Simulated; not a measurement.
How long does CCSD(T) take for B2Si?

B2Si has 3 atoms, and is taken here as neutral and with spin multiplicity 1. A run at the CCSD(T)/cc-pVTZ level (94 basis functions) needed 25 s, on one NVIDIA H100 GPU and 2 threads of an AMD EPYC 7R13 (Zen 3). Every run below took under a minute.

Neighbour distances: B–Si 1.87 Å, B–B 1.54 Å. Single points, run with an electronic-structure code. Settings: cc-pVTZ (94 functions); unrestricted.

Method   Energy (hartree)  Correlation energy (hartree)  Wall time  Hardware                                            Notes
BLYP     −338.94719        –                             20 s       1 thread, AMD EPYC 7R13 (Zen 3)
PBE      −338.72947        –                             19 s       1 thread, AMD EPYC 7R13 (Zen 3)
r²SCAN   −338.89676        –                             35 s       1 thread, AMD EPYC 7R13 (Zen 3)
HF       −338.10290        –                             10 s       1 thread, AMD EPYC 7R13 (Zen 3)
B3LYP    −338.97973        –                             20 s       1 thread, AMD EPYC 7R13 (Zen 3)
PBE0     −338.75726        –                             21 s       1 thread, AMD EPYC 7R13 (Zen 3)
ωB97M-V  −338.90469        –                             35 s       1 thread, AMD EPYC 7R13 (Zen 3)
B2PLYP   −338.77692        –                             17 s       1 thread, AMD EPYC 7R13 (Zen 3)                     7 frozen orbitals
RPA@PBE  −338.51835        −0.46770                      23 s       1 thread, AMD EPYC 7R13 (Zen 3)                     7 frozen orbitals
CCSD(T)  −338.36214        −0.25923                      25 s       1 × NVIDIA H100 + 2 threads, AMD EPYC 7R13 (Zen 3)  7 frozen orbitals

No ratio to PBE is drawn for the higher levels, because of different hardware or searches for a lower state. ⟨S²⟩ of the unrestricted determinant reaches 1.78, against 0.00 for a pure spin state. The T1 diagnostic reaches 0.078, so coupled cluster is less dependable here than usual.

The CCSD(T) run was launched with:
    dft run in.yaml --threads 2 --pin off --events-out ev --progress --plain --max-ram 24576MiB --backend cuda --devices 0, --max-vram 18GiB

Each time is the wall time of a single run on a shared host, where other jobs can slow it. Other jobs may have used the GPU too. The times of the program are those of a development build of December 2026. Unless noted, its times include a search for a lower state from other starts. Results belong to these settings; their convergence is not shown here.
